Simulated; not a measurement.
Timings for Mo18S36O: PBE, HSE06 and more

The system is a supercell of composition Mo18S36O with a charge of −2 per cell. A run at the HSE06 level (55 atoms, 1×1×1 shifted k mesh) finished in 19 s, on one NVIDIA H100 GPU and 2 threads of an AMD EPYC 7R13 (Zen 3). Every run below took under a minute.

Cell: 55 atoms, edges of 9.367, 9.367 and 12.083 Å, angles of 90°, 90° and 120°, 16.69 Å³ per atom. Single points with forces, run with an electronic-structure code. Settings: no spin polarisation. Each one ran with one NVIDIA H100 GPU and 2 threads of an AMD EPYC 7R13 (Zen 3).

Method  Basis                         k mesh         Gap (eV)  Largest force (eV/Å)  Wall time
PBE     PAW (an earlier set), 420 eV  2×2×2 shifted  0.76      0.173                 3.7 s
PBEsol  PAW (an earlier set), 420 eV  1×1×1 shifted  0.74      0.236                 3.6 s
r²SCAN  PAW (an earlier set), 500 eV  1×1×1 shifted  0.85      0.225                 5.6 s
HSE06   PAW (an earlier set), 420 eV  1×1×1 shifted  1.32      0.579                 19 s

No ratio to PBE is drawn for r²SCAN or HSE06, since the runs differ in settings. From PBEsol to HSE06 the gap goes from 0.74 to 1.32 eV. At one k point in this cell, the results of HSE06 may be off.

Each time is the wall time of a single run on a host shared with other jobs, which makes it rough. Other jobs may have used the GPU too. The times of the program are those of a development build of December 2026. Gaps lie between the cell's highest filled and lowest empty level on the k mesh. The 1×1×1 mesh is coarse, and a denser one would cost more. Results belong to these settings; their convergence is not shown here.
